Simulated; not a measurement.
Timings for Cu2I3: PBE, RPA@PBE and more

Cu2I3 has 5 atoms, and is taken here as neutral and with spin multiplicity 2. A run at the RPA@PBE/def2-TZVP level (240 basis functions) needed 13 s, on 4 threads of an Intel Xeon 6975P-C (Granite Rapids), building on an earlier run. Every run below took under a minute.

Neighbour distances: Cu–I 2.46 to 2.72 Å, Cu–Cu 2.54 Å. Single points, run with an electronic-structure code. Settings: unrestricted; no search from other starts. Each one ran with 4 threads of an Intel Xeon 6975P-C (Granite Rapids).

Method     Basis                      Energy (hartree)  Correlation energy (hartree)  Dipole (D)  Wall time  Notes
LDA        def2-TZVP (240 functions)  −4167.63054       –                             –           2.8 s      core potential; started from an earlier run
PBE-D4     def2-TZVP (240 functions)  −4173.86773       –                             2.34        4.9 s      core potential; started from an earlier run; also forces
r²SCAN-D4  def2-TZVP (240 functions)  −4174.70647       –                             –           8.5 s      core potential; started from an earlier run
HF         STO-3G (117 functions)     −23793.20693      –                             –           32 s
HSE06-D4   def2-TZVP (240 functions)  −4173.91715       –                             –           11 s       core potential; started from an earlier run
PBE0-D4    def2-TZVP (240 functions)  −4173.92728       –                             –           11 s       core potential; started from an earlier run
B2PLYP     def2-TZVP (240 functions)  −4173.25688       –                             –           21 s       30 frozen orbitals; core potential; started from an earlier run
MP2        def2-TZVP (240 functions)  −4170.32333       −2.26357                      –           17 s       30 frozen orbitals; core potential; started from an earlier run
RPA@PBE    def2-TZVP (240 functions)  −4170.79270       −2.91544                      –           13 s       30 frozen orbitals; core potential; started from an earlier run

No ratio to PBE-D4/def2-TZVP is drawn for the higher levels, since the runs differ in settings. ⟨S²⟩ of the unrestricted determinant reaches 3.69, against 0.75 for a pure spin state.

The RPA@PBE/def2-TZVP run was launched with:
    dft run in.yaml --threads 4 --pin off --events-out ev --progress --plain --max-ram 4787MiB

Each time is the wall time of a single run on a shared host, where other jobs can slow it. The times of the program are those of a development build of December 2026. Results belong to these settings; their convergence is not shown here.
